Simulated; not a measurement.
# C2H4GaNS at 3 levels of theory: results, times and hardware

C2H4GaNS has 9 atoms, and is taken here as neutral and with spin multiplicity 1. A geometry optimisation at the PBE0/def2-SVP level (112 basis functions) took 2.2 min, on 2 threads of an Intel Xeon Platinum 8488C (Sapphire Rapids). Every run below took under five minutes.

Neighbour distances at the start include: Ga–S 2.59 Å, C–N 1.32 to 1.46 Å, C–C 1.32 Å, Ga–H 1.75 Å. No bond of normal length joins GaH2S and C2H2N, which come within 2.29 Å. Geometry optimisations, run with an electronic-structure code. Settings: def2-SVP (112 functions).
- PBE-D4: 87 s on 4 threads of an Arm Neoverse V1; energy −2455.27488 hartree, dipole 1.99 D
- r²SCAN: 2.7 min on 2 threads of an Arm Neoverse V2; energy −2455.77365 hartree, dipole 1.68 D
- PBE0: 2.2 min on 2 threads of an Intel Xeon Platinum 8488C (Sapphire Rapids); energy −2455.33879 hartree, dipole 2.85 D

No ratio to PBE-D4 is drawn for r²SCAN or PBE0, since the runs differ in hardware and settings.

The PBE0 run was launched with `dft run input.yaml --threads 2 --pin off --max-ram 3072MiB --backend cpu --events-out ev --progress --plain --runs-dir out`.

Times are wall-clock times, each measured once on a shared host, where other jobs can slow it. The program was a development build of December 2026, and later builds may differ in speed. Unless noted, its times include a search for a lower state from other starts. The results hold for the settings shown, and need not be converged.
